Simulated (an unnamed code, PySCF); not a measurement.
# C2HFN2O at 4 levels of theory: results, times and hardware

C2HFN2O (SMILES Fc1nnco1) has 7 atoms, and is taken here as neutral and with spin multiplicity 1. A run at the CCSD(T)/def2-SVP level (89 basis functions) finished in 4.8 s in the unnamed code, on 2 threads of an Arm Neoverse V2.

Neighbour distances include: C–F 1.30 Å, C–O 1.34 to 1.37 Å, N–N 1.39 Å, C–N 1.28 to 1.29 Å. Single points, computed with the unnamed code. Hardware for each run: 2 threads of an Arm Neoverse V2.

| Method | Basis | Energy (hartree) | Correlation energy (hartree) | Wall time | Notes |
| --- | --- | --- | --- | --- | --- |
| MP2 | def2-TZVPP (200 functions) | −360.77612 | −1.16992 | 2.8 s | 6 frozen orbitals |
| CCSD(T) | def2-SVP (89 functions) | −360.14992 | −0.98065 | 4.8 s | 6 frozen orbitals |

No cost ratio is given, since the runs differ in settings.

Another geometry was used too. Neighbour distances include: C–F 1.30 Å, C–O 1.34 to 1.35 Å, N–N 1.35 Å, C–N 1.28 Å. NMR calculation with field gradients, run with PySCF 2.14.0 (with in-house routines). Settings: pcSseg-1 (107 functions); density fitting; PBE0. Result: mean C shielding 22.2 ppm, mean H shielding 23.74 ppm, HOMO–LUMO gap 7.80 eV.

The geometry is the same as just above. Single point, computed with the unnamed code. Settings: def2-SVP (89 functions); no search from other starts. r²SCAN-D4 took 1.2 s on 2 threads of an Arm Neoverse V2. Result: energy −360.87577 hartree.

The CCSD(T)/def2-SVP run was launched with `dft run input.yaml --threads 2 --pin off --max-ram 4350MiB --events-out events.jsonl --progress --plain --runs-dir runs`.

Each time is the wall time of a single run on a shared host, where other jobs can slow it. The times of the unnamed code are those of a development build of December 2026. Unless noted, its times include a search for a lower state from other starts. Results belong to these settings; their convergence is not shown here.
